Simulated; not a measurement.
# Timings for Si2HF2: r²SCAN and PBE0

Si2HF2 (SMILES F[Si](F)=[SiH-]) has 5 atoms, and is taken here with a charge of −1 and with spin multiplicity 3, which need not be its ground state. A run at the PBE0/def2-TZVPD level (175 basis functions) took 2.2 min, on 1 thread of an AMD EPYC (Zen 3). Every run below took under five minutes.

Neighbour distances: Si–Si 2.16 Å, Si–F 1.68 Å, Si–H 1.55 Å. Single point, run with an electronic-structure code. Settings: def2-TZVPD (175 functions); unrestricted. PBE0 took 2.2 min on 1 thread of an AMD EPYC (Zen 3). Result: energy −778.98627 hartree.

Another geometry was used too. Neighbour distances: Si–Si 2.13 Å, Si–F 1.67 to 1.71 Å, Si–H 1.51 Å. Single point, computed with an electronic-structure code. Settings: def2-SVPD (102 functions); unrestricted; no search from other starts. r²SCAN-D4 took 22 s on 1 thread of an AMD EPYC (Zen 3). Result: energy −778.84065 hartree.

The highest filled level lies above zero in at least one run, where the extra charge is then held only by the finite basis.

The PBE0/def2-TZVPD run was launched with `dft run input.yaml --threads 1 --pin off --max-ram 2610MiB --events-out events.jsonl --progress --plain --runs-dir runs`.

Times are wall-clock times, each measured once on a shared host, where other jobs can slow it. The program was a development build of December 2026, and later builds may differ in speed. Unless noted, its times include a search for a lower state from other starts. The results hold for the settings shown, and need not be converged.
